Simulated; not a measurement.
# Nb3 at 8 levels of theory: results, times and hardware

Nb3 has 3 atoms, and is taken here with a charge of +1 and with spin multiplicity 5, which need not be its ground state. A run at the RPA@PBE/def2-TZVP level (120 basis functions) needed 4.4 s, on 4 threads of an Arm Neoverse V1, building on an earlier run. Every run below took under a minute.

Neighbour distances: Nb–Nb 2.40 to 2.55 Å. Single points, computed with an electronic-structure code. Settings: def2-TZVP (120 functions); unrestricted; core potential; started from an earlier run. Each run used 4 threads of an Arm Neoverse V1.

| Method | Energy (hartree) | Correlation energy (hartree) | Wall time | Notes |
| --- | --- | --- | --- | --- |
| PBE-D4 | −170.62401 | – | 3.0 s | no search from other starts |
| revPBE-D4 | −170.71551 | – | 3.5 s | no search from other starts |
| B97M-V | −170.52343 | – | 13 s | no search from other starts |
| r²SCAN-D4 | −170.60767 | – | 7.0 s | no search from other starts |
| PBE0-D4 | −170.47687 | – | 9.5 s |  |
| r²SCANh-D4 | −170.54123 | – | 19 s | no search from other starts |
| ωB97X-V | −170.31171 | – | 40 s | no search from other starts |
| RPA@PBE | −170.16155 | −1.60352 | 4.4 s | no frozen orbitals; no search from other starts |

No ratio to PBE-D4 is drawn for the higher levels, because of different settings or a start from an earlier run.

The RPA@PBE run was launched with `dft run in.yaml --threads 4 --pin off --events-out ev --progress --plain --max-ram 3916MiB`.

Times are wall-clock times, each measured once on a shared host, where other jobs can slow it. The program was a development build of December 2026, and later builds may differ in speed. Unless noted, its times include a search for a lower state from other starts. Results belong to these settings; their convergence is not shown here.
